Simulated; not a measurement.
# C4H6BrCl: results and run times by method

C4H6BrCl (SMILES ClC1(Br)CCC1) has 12 atoms, and is taken here as neutral and with spin multiplicity 1. A run at the CCSD(T)/def2-SVP level (136 basis functions) took 46 s, on 2 threads of an Arm Neoverse V2.

Neighbour distances: C–Br 1.98 Å, C–Cl 1.79 Å, C–C 1.54 to 1.55 Å, C–H 1.10 Å. Single points, computed with an electronic-structure code. Each run used 2 threads of an Arm Neoverse V2.

| Method | Basis | Energy (hartree) | Correlation energy (hartree) | Wall time | Notes |
| --- | --- | --- | --- | --- | --- |
| MP2 | def2-TZVPP (298 functions) | −3188.06003 | −1.14596 | 15 s | 18 frozen orbitals |
| CCSD(T) | def2-SVP (136 functions) | −3187.27543 | −1.00607 | 46 s | 18 frozen orbitals |

No cost ratio is given, since the runs differ in settings.

Another geometry was used too. Neighbour distances: C–Br 1.97 Å, C–Cl 1.78 Å, C–C 1.53 to 1.54 Å, C–H 1.09 Å. Single point, run with an electronic-structure code. Settings: def2-SVP (136 functions); no search from other starts. r²SCAN-D4 took 3.6 s on 2 threads of an Arm Neoverse V2. Result: energy −3189.66409 hartree, HOMO–LUMO gap 5.66 eV.

The CCSD(T)/def2-SVP run was launched with `dft run input.yaml --threads 2 --pin off --max-ram 5220MiB --events-out events.jsonl --progress --plain --runs-dir runs`.

Times are wall-clock times, each measured once on a host shared with other jobs, which makes it rough. The program was a development build of December 2026, and later builds may differ in speed. Unless noted, its times include a search for a lower state from other starts. Results belong to these settings; their convergence is not shown here.
